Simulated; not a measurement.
What r²SCAN and CCSD(T) cost for CH6FSiSn

CH6FSiSn (SMILES C[SiH](F)[SnH2+]) has 10 atoms, and is taken here with a charge of +1 and with spin multiplicity 1. A run at the CCSD(T)/def2-SVP level (102 basis functions) took 5.4 s, on 2 threads of an Intel Xeon 6975P-C (Granite Rapids). Every run below took under ten seconds.

Neighbour distances include: Sn–Si 2.70 Å, Si–F 1.63 Å, Si–C 1.86 Å, Sn–H 1.74 Å. Single points, computed with an electronic-structure code. Settings: core potential. Each one ran with 2 threads of an Intel Xeon 6975P-C (Granite Rapids).

Method   Basis                       Energy (hartree)  Correlation energy (hartree)  HOMO–LUMO gap (eV)  Wall time  Notes
PBE0     def2-TZVPD (230 functions)  −644.92960        –                             4.61                4.8 s      also forces
MP2      def2-TZVPP (238 functions)  −643.80341        −0.84708                      –                   3.6 s      11 frozen orbitals
CCSD(T)  def2-SVP (102 functions)    −643.24620        −0.58025                      –                   5.4 s      11 frozen orbitals

No ratio to PBE0/def2-TZVPD is drawn for MP2/def2-TZVPP or CCSD(T)/def2-SVP, since the runs differ in settings.

Another geometry was used too. Neighbour distances include: Sn–Si 2.82 Å, Si–F 1.59 Å, Si–C 1.89 Å, Sn–H 1.77 to 1.78 Å. Single point, run with an electronic-structure code. Settings: def2-SVP (102 functions); no search from other starts; core potential. r²SCAN-D4 took 0.96 s on 2 threads of an Intel Xeon 6975P-C (Granite Rapids). Result: energy −644.88054 hartree, HOMO–LUMO gap 3.28 eV.

The CCSD(T)/def2-SVP run was launched with:
    dft run input.yaml --threads 2 --pin off --max-ram 4350MiB --events-out events.jsonl --progress --plain --runs-dir runs

Times are wall-clock times, each measured once on a shared host, where other jobs can slow it. The times of the program are those of a development build of December 2026. Unless noted, its times include a search for a lower state from other starts. The results hold for the settings shown, and need not be converged.
